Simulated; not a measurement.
# How long does CCSD(T) take for C3H6FN?

C3H6FN (SMILES CC(F)=CN) has 11 atoms, and is taken here as neutral and with spin multiplicity 1. A run at the CCSD(T)/def2-TZVPP level (239 basis functions) finished in 80 s, on 4 threads of an Intel Xeon Platinum 8259CL (Cascade Lake). Every run below took under five minutes.

Neighbour distances include: C–F 1.36 Å, C–N 1.39 Å, C–C 1.33 to 1.48 Å, N–H 1.01 Å. Single points, run with an electronic-structure code. Each run used 4 threads of an Intel Xeon Platinum 8259CL (Cascade Lake).

| Method | Basis | Energy (hartree) | Correlation energy (hartree) | HOMO–LUMO gap (eV) | Dipole (D) | Wall time | Notes |
| --- | --- | --- | --- | --- | --- | --- | --- |
| PBE-D4 | def2-TZVPP (239 functions) | −272.30656 | – | 4.78 | 1.64 | 2.4 s | also forces |
| r²SCAN-D4 | def2-TZVPP (239 functions) | −272.47523 | – | 5.34 | 1.69 | 3.6 s | also forces |
| PBE0-D4 | def2-TZVPP (239 functions) | −272.32106 | – | 6.86 | – | 2.2 s |  |
| ωB97M-V | def2-TZVPP (239 functions) | −272.51237 | – | 10.51 | 1.74 | 7.5 s | also forces |
| ωB97X-V | def2-TZVPP (239 functions) | −272.53067 | – | 11.08 | – | 6.0 s |  |
| B2PLYP | def2-TZVPP (239 functions) | −272.41140 | – | – | – | 4.4 s | 5 frozen orbitals |
| MP2 | def2-QZVPP (465 functions) | −272.11319 | −1.02727 | – | – | 20 s | 5 frozen orbitals |
| CCSD(T) | def2-TZVPP (239 functions) | −272.09961 | −1.02631 | – | – | 80 s | 5 frozen orbitals |

At the same numerical settings on the same kind of machine, r²SCAN-D4/def2-TZVPP took about 1.5 times as long as PBE-D4/def2-TZVPP, and ωB97M-V/def2-TZVPP about 3.2 times. No ratio to PBE-D4/def2-TZVPP is drawn for the other higher levels, since the runs differ in settings.

The CCSD(T)/def2-TZVPP run was launched with `dft run in.yaml --threads 4 --pin off --events-out ev --progress --plain --max-ram 10444MiB`.

Times are wall-clock times, each measured once on a host shared with other jobs, which makes it rough. The program was a development build of December 2026, and later builds may differ in speed. Unless noted, its times include a search for a lower state from other starts. Results belong to these settings; their convergence is not shown here.
